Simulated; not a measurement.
# What LDA and CCSD(T) cost for AlSiNH6O

AlSiNH6O (SMILES [OH][AlH][NH][SiH3]) has 10 atoms, and is taken here as neutral and with spin multiplicity 1. A run at the CCSD(T)/def2-TZVPP level (230 basis functions) needed 59 s, on 2 threads of an Intel Xeon at 2.6 GHz.

Neighbour distances include: Al–O 1.69 Å, Si–N 1.73 Å, Al–N 1.78 Å, Si–H 1.48 to 1.49 Å. Single points, computed with an electronic-structure code. Hardware for each run: 2 threads of an Intel Xeon at 2.6 GHz.

| Method | Basis | Energy (hartree) | Correlation energy (hartree) | HOMO–LUMO gap (eV) | Dipole (D) | Wall time | Notes |
| --- | --- | --- | --- | --- | --- | --- | --- |
| LDA | def2-TZVPP (230 functions) | −662.44819 | – | 5.26 | – | 1.4 s |  |
| revPBE-D4 | def2-TZVPP (230 functions) | −665.54836 | – | 5.41 | – | 2.4 s |  |
| B97M-V | def2-TZVPP (230 functions) | −665.53217 | – | 5.88 | – | 8.0 s |  |
| r²SCAN-D4 | def2-TZVPP (230 functions) | −665.57358 | – | 6.04 | 1.57 | 4.8 s | also forces |
| HSE06-D4 | def2-TZVPP (230 functions) | −665.29148 | – | 6.67 | – | 3.6 s |  |
| PBE0-D4 | def2-TZVPP (230 functions) | −665.31124 | – | 7.44 | – | 3.3 s |  |
| r²SCANh-D4 | def2-TZVPP (230 functions) | −665.56280 | – | 6.78 | – | 4.9 s |  |
| B2PLYP | def2-TZVPP (230 functions) | −665.36725 | – | – | – | 5.5 s | 12 frozen orbitals |
| MP2 | def2-QZVPP (434 functions) | −664.59245 | −0.71200 | – | – | 20 s | 12 frozen orbitals |
| RPA@PBE | def2-TZVPP (230 functions) | −664.91670 | −1.11305 | – | – | 6.5 s | 12 frozen orbitals |
| CCSD(T) | def2-TZVPP (230 functions) | −664.57911 | −0.72225 | – | – | 59 s | 12 frozen orbitals |

On like hardware and at like settings, B2PLYP/def2-TZVPP took about 3.9 times as long as LDA/def2-TZVPP, RPA@PBE/def2-TZVPP about 4.7 times and CCSD(T)/def2-TZVPP about 42 times. No ratio to LDA/def2-TZVPP is drawn for r²SCAN-D4/def2-TZVPP or MP2/def2-QZVPP, since the runs differ in settings.

The CCSD(T)/def2-TZVPP run was launched with `dft run in.yaml --threads 2 --pin off --events-out ev --progress --plain --max-ram 4352MiB`.

Each time is the wall time of a single run on a shared host, where other jobs can slow it. The times of the program are those of a development build of December 2026. Unless noted, its times include a search for a lower state from other starts. The results hold for the settings shown, and need not be converged.
